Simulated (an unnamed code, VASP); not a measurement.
The cost of calculations on Mo2SeS3

The system is a crystal of composition Mo2SeS3. A relaxation of cell and atoms at the r²SCAN+rVV10 level (6 atoms, 6×6×4 k mesh) needed 4.1 min in the unnamed code, on 2 threads of an Arm Neoverse V2.

Starting cell: 6 atoms, space group Cm, edges of 5.388, 5.388 and 6.728 Å, angles of 110.9°, 110.9° and 41.5°, 19.92 Å³ per atom. Relaxation of cell and atoms, computed with the unnamed code. Settings: plane waves to 500 eV with PAW; a 6×6×4 k mesh; no spin polarisation. r²SCAN+rVV10 took 4.1 min on 2 threads of an Arm Neoverse V2. Result: relaxed volume 20.09 Å³/atom, no gap.

The cell is the same as at the start above. Single point with forces and stress, run with VASP 6.6.1. Settings: plane waves to 500 eV with PAW (Mo_sv, S, Se); a 6×6×4 k mesh; no spin polarisation; PBEsol. Result: no gap, pressure 0.1 GPa, largest force 0.027 eV/Å.

A busy host probably lengthened the run of PBEsol.

The r²SCAN+rVV10 run was launched with:
    dft run input.yaml --threads 2 --pin off --max-ram 2211MiB --backend cpu --events-out ev --progress --plain --runs-dir out

Times are wall-clock times, each measured once on a host shared with other jobs, which makes it rough. The times of the unnamed code are those of a development build of December 2026. The results hold for the settings shown, and need not be converged.
